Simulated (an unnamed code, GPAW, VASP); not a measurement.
How long does G₀W₀+BSE@LDA take for Te?

The system is a crystal of composition Te. A run at the G₀W₀+BSE@LDA level (3 atoms, 4×4×3 k mesh) finished in 14 min in VASP, with 1 MPI rank on an Intel Xeon 6975P-C (Granite Rapids).

Cell: 3 atoms, space group P3_121, edges of 4.454, 4.454 and 5.924 Å, angles of 90°, 90° and 120°, 33.93 Å³ per atom. Single points, run with VASP 6.6.1. Settings: no spin polarisation.

Method        Basis                k mesh  Gap (eV)  Lowest direct exciton (eV)  Pressure (GPa)  Largest force (eV/Å)  Wall time  Hardware                                                  Notes
PBE           PAW (Te), 520 eV     7×7×5   0.63      –                           1.5             0.160                 93 s       1 MPI rank, Intel Xeon Platinum 8488C (Sapphire Rapids)   also forces and stress
PBEsol        PAW (Te), 520 eV     7×7×5   0.59      –                           −0.9            0.126                 42 s       1 MPI rank, Intel Xeon Platinum 8488C (Sapphire Rapids)   also forces, stress and fields on a grid
r²SCAN        PAW (Te), 520 eV     7×7×5   0.75      –                           0.9             0.062                 2.9 min    1 MPI rank, Intel Xeon Platinum 8488C (Sapphire Rapids)   also forces, stress and fields on a grid
HF            PAW (Te), 520 eV     4×4×3   6.42      –                           −1.9            2.081                 32 min     1 MPI rank, Intel Xeon Platinum 8259CL (Cascade Lake)     also forces and stress
B3LYP         PAW (Te), 520 eV     4×4×3   1.72      –                           3.1             0.214                 20 min     1 MPI rank, Intel Xeon Platinum 8259CL (Cascade Lake)     also forces and stress
HSE06         PAW (Te), 520 eV     6×6×4   0.59      –                           −0.8            0.327                 98 min     1 MPI rank, Intel Xeon Platinum 8259CL (Cascade Lake)     PRECFOCK = Fast; also forces, stress and bands on a path
PBE0          PAW (Te), 520 eV     6×6×4   1.10      –                           −0.8            0.426                 19 min     4 MPI ranks, Intel Xeon Platinum 8488C (Sapphire Rapids)  PRECFOCK = Fast; also forces, stress and bands on a path
G₀W₀@PBE      PAW (Te_GW), 450 eV  4×4×2   0.90      –                           –               –                     9.9 min    1 MPI rank, Intel Xeon 6975P-C (Granite Rapids)           567 bands; screening to 180 eV; PRECFOCK = Fast
evGW@PBE      PAW (Te_GW), 500 eV  4×4×3   1.11      –                           –               –                     68 min     1 MPI rank, Intel Xeon Platinum 8259CL (Cascade Lake)     459 bands; screening to 120 eV; 4 iterations; PRECFOCK = Fast
evGW₀@LDA     PAW (Te_GW), 450 eV  3×3×2   0.45      –                           –               –                     30 min     1 MPI rank, Intel Xeon Platinum 8488C (Sapphire Rapids)   638 bands; screening to 150 eV; 4 iterations; PRECFOCK = Fast
G₀W₀+BSE@LDA  PAW (Te_GW), 450 eV  4×4×3   1.04      1.21                        –               –                     14 min     1 MPI rank, Intel Xeon 6975P-C (Granite Rapids)           257 bands; screening to 150 eV; BSE over 3 filled and 4 empty bands; PRECFOCK = Fast in GW

On like hardware and at like settings, B3LYP took about 0.64 times as long as HF. A ratio under one can come from fewer iterations or a quieter host. No ratio to HF is drawn for the other higher levels, since the runs differ in hardware or settings. From PBE to r²SCAN the gap goes from 0.63 to 0.75 eV. The 0.90 eV of G₀W₀@PBE is a quasiparticle gap; its starting point has 0.67 eV. The exciton of G₀W₀+BSE@LDA is to be compared with that run's direct quasiparticle gap of 1.26 eV. The times of r²SCAN, HF, B3LYP, HSE06 and PBE0 include a first step with PBE, which took 29 s, 14 s, 15 s, 20 s and 7.7 s. Of the 14 min for G₀W₀+BSE@LDA, the GW step itself took 10 min and the BSE step took 11 s. A busy host probably lengthened the runs of r²SCAN and G₀W₀+BSE@LDA.

The starting cell is the same as above. Relaxations of cell and atoms, run with the unnamed code. Settings: no spin polarisation.

Method      Basis        k mesh  Relaxed volume (Å³/atom)  Gap (eV)  Hardware                                               Notes
PBE-D3(BJ)  PAW, 420 eV  7×7×5   32.16                     0.49      2 threads, Intel Xeon at 2.7 GHz                       also fields on a grid
r²SCAN      PAW, 500 eV  7×7×5   36.39                     0.98      2 threads, Intel Xeon Platinum 8581C (Emerald Rapids)
HSE06       PAW, 420 eV  4×4×3   37.22                     1.61      2 threads, Arm Neoverse V1

No ratio to PBE-D3(BJ) is drawn for r²SCAN or HSE06, since the runs differ in hardware and settings.

The cell is the same as at the start above. Single points, run with GPAW 26.7.0. Settings: plane waves to 450 eV with PAW; no spin polarisation.

Method    k mesh  Gap (eV)  Largest force (eV/Å)  Hardware                   Notes
PBE       6×6×4   0.17      0.104                 1 thread, Arm Neoverse V2  also forces and stress
r²SCAN    6×6×4   0.33      0.120                 1 thread, Arm Neoverse V2  also forces and stress
B3LYP     3×3×2   1.08      –                     1 thread, Arm Neoverse V1
G₀W₀@PBE  4×4×2   0.89      –                     1 thread, Arm Neoverse V2  screening to 100 eV, extrapolated; plasmon pole

No ratio to PBE is drawn for r²SCAN, B3LYP or G₀W₀@PBE, because of different hardware or settings or possibly different loads on the hosts. From PBE to r²SCAN the gap goes from 0.17 to 0.33 eV. The 0.89 eV of G₀W₀@PBE is a quasiparticle gap; its starting point has 0.67 eV.

The cell is the same as above. Single points, computed with the unnamed code. Settings: plane waves to 420 eV with PAW; no spin polarisation.

Method    k mesh  Gap (eV)  Pressure (GPa)  Largest force (eV/Å)  Hardware                                              Notes
PBE       4×4×3   0.80      1.6             0.137                 2 threads, Intel Xeon Platinum 8259CL (Cascade Lake)  also forces and stress
G₀W₀@PBE  6×6×4   0.41      –               –                     1 × NVIDIA H100 + 2 threads, AMD EPYC 7R13 (Zen 3)    303 empty bands; screening to 120 eV; contour deformation

The 0.41 eV of G₀W₀@PBE is a quasiparticle gap; its starting point has 0.19 eV.

Each step of the G₀W₀+BSE@LDA run was launched with:
    mpirun -np 1 vasp_std > vasp.out

Times are wall-clock times, each measured once on a host shared with other jobs, which makes it rough. The unnamed code was a development build of December 2026. Gaps are read on the k mesh, which can miss the band edges. Results belong to these settings; their convergence is not shown here.
